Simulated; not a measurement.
Nb3S3 at 6 levels of theory: results, times and hardware

Nb3S3 has 6 atoms, and is taken here as neutral and with spin multiplicity 2. A run at the MP2/def2-TZVP level (231 basis functions) took 17 s, on 4 threads of an Intel Xeon 6975P-C (Granite Rapids), building on an earlier run. Every run below took under a minute.

Neighbour distances: Nb–Nb 2.39 to 2.97 Å, Nb–S 2.32 to 2.48 Å. Single points, run with an electronic-structure code. Settings: def2-TZVP (231 functions); unrestricted; no search from other starts; core potential; started from an earlier run. Each run used 4 threads of an Intel Xeon 6975P-C (Granite Rapids).

Method     Energy (hartree)  Correlation energy (hartree)  Dipole (D)  Wall time  Notes
PBE-D4     −1365.33729       –                             3.87        6.0 s      also forces
r²SCAN-D4  −1365.75634       –                             –           33 s
HSE06-D4   −1365.26209       –                             –           18 s
PBE0-D4    −1365.28305       –                             –           19 s
B2PLYP     −1365.05220       –                             –           19 s       15 frozen orbitals
MP2        −1363.45997       −1.59986                      –           17 s       15 frozen orbitals

No ratio to PBE-D4 is drawn for the higher levels, since the runs differ in settings. ⟨S²⟩ of the unrestricted determinant reaches 3.25, against 0.75 for a pure spin state.

The MP2 run was launched with:
    dft run in.yaml --threads 4 --pin off --events-out ev --progress --plain --max-ram 4787MiB

Each time is the wall time of a single run on a host shared with other jobs, which makes it rough. The program was a development build of December 2026, and later builds may differ in speed. Results belong to these settings; their convergence is not shown here.
